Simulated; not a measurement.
C10H22O at 11 levels of theory: results, times and hardware

C10H22O (SMILES CCCCCCCCCCO) has 33 atoms, and is taken here as neutral and with spin multiplicity 1. A run at the CCSD(T)/def2-TZVPP level (649 basis functions) finished in 99 s, on one NVIDIA H100 GPU and 10 threads of an AMD EPYC 7R13 (Zen 3). Every run below took under five minutes.

Neighbour distances: C–O 1.41 Å, C–C 1.52 to 1.53 Å, O–H 0.96 Å, C–H 1.09 to 1.10 Å. Single points, run with an electronic-structure code. Hardware for each run: one NVIDIA H100 GPU and 10 threads of an AMD EPYC 7R13 (Zen 3).

Method     Basis                         Energy (hartree)  Correlation energy (hartree)  HOMO–LUMO gap (eV)  Dipole (D)  Wall time  Notes
LDA        def2-TZVPP (649 functions)    −465.43184        –                             6.17                –           2.3 s
BLYP-D4    def2-TZVPP (649 functions)    −469.50774        –                             6.18                –           2.3 s
B97M-V     def2-TZVPP (649 functions)    −469.71239        –                             6.90                –           3.2 s
r²SCAN-D4  def2-TZVPP (649 functions)    −469.43657        –                             7.23                1.55        2.9 s      also forces
HSE06-D4   def2-TZVPP (649 functions)    −469.14194        –                             7.95                –           2.7 s
LC-ωPBE    def2-TZVPP (649 functions)    −469.44220        –                             13.64               –           2.7 s
PBE0-D4    def2-TZVPP (649 functions)    −469.17265        –                             8.73                –           2.3 s
B2PLYP     def2-TZVPP (649 functions)    −469.28092        –                             –                   –           3.9 s      11 frozen orbitals
MP2        aug-pcseg-2 (1012 functions)  −468.51205        −2.00550                      –                   –           6.5 s      11 frozen orbitals
RPA@PBE    def2-TZVPP (649 functions)    −469.74603        −3.32279                      –                   –           4.7 s      11 frozen orbitals
CCSD(T)    def2-TZVPP (649 functions)    −468.72016        −2.19216                      –                   –           99 s       11 frozen orbitals

No ratio to LDA/def2-TZVPP is drawn for the higher levels, because of different settings or a GPU on a shared host.

The CCSD(T)/def2-TZVPP run was launched with:
    dft run in.yaml --threads 10 --pin off --events-out ev --progress --plain --max-ram 110592MiB --backend cuda --devices 0, --max-vram 75GiB

Times are wall-clock times, each measured once on a host shared with other jobs, which makes it rough. The times of the program are those of a development build of December 2026. Unless noted, its times include a search for a lower state from other starts. Results belong to these settings; their convergence is not shown here.
